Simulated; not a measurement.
# Timings for CaP3: PBE, r²SCAN and more

The system is a periodic cell of composition CaP3. A relaxation of cell and atoms at the r²SCAN level (8 atoms, 8×8×8 k mesh) took 2.9 min, on 4 threads of an Arm Neoverse V2. Every run below took under ten minutes.

Starting cell: 8 atoms, space group P-1, edges of 5.592, 5.665 and 5.683 Å, angles of 69.7°, 79.7° and 75°, 20.29 Å³ per atom. Relaxations of cell and atoms, run with an electronic-structure code. Settings: no spin polarisation.

| Method | Basis | k mesh | Relaxed volume (Å³/atom) | Gap (eV) | Wall time | Hardware |
| --- | --- | --- | --- | --- | --- | --- |
| PBE | PAW, 420 eV | 8×8×8 | 20.30 | 0.08 | 8.7 min | 1 thread, Arm Neoverse V2 |
| PBEsol | PAW, 420 eV | 4×4×4 | 19.09 | none | 29 s | 4 threads, Arm Neoverse V2 |
| r²SCAN | PAW, 500 eV | 8×8×8 | 20.27 | 0.04 | 2.9 min | 4 threads, Arm Neoverse V2 |

No ratio to PBE is drawn for r²SCAN, since the runs differ in hardware and settings.

The r²SCAN run was launched with `dft run input.yaml --threads 4 --pin off --max-ram 8192MiB --backend cpu --events-out ev --progress --plain --runs-dir out`.

Each time is the wall time of a single run on a shared host, where other jobs can slow it. The program was a development build of December 2026, and later builds may differ in speed. Gaps are read on the k mesh, which can miss the band edges. Results belong to these settings; their convergence is not shown here.
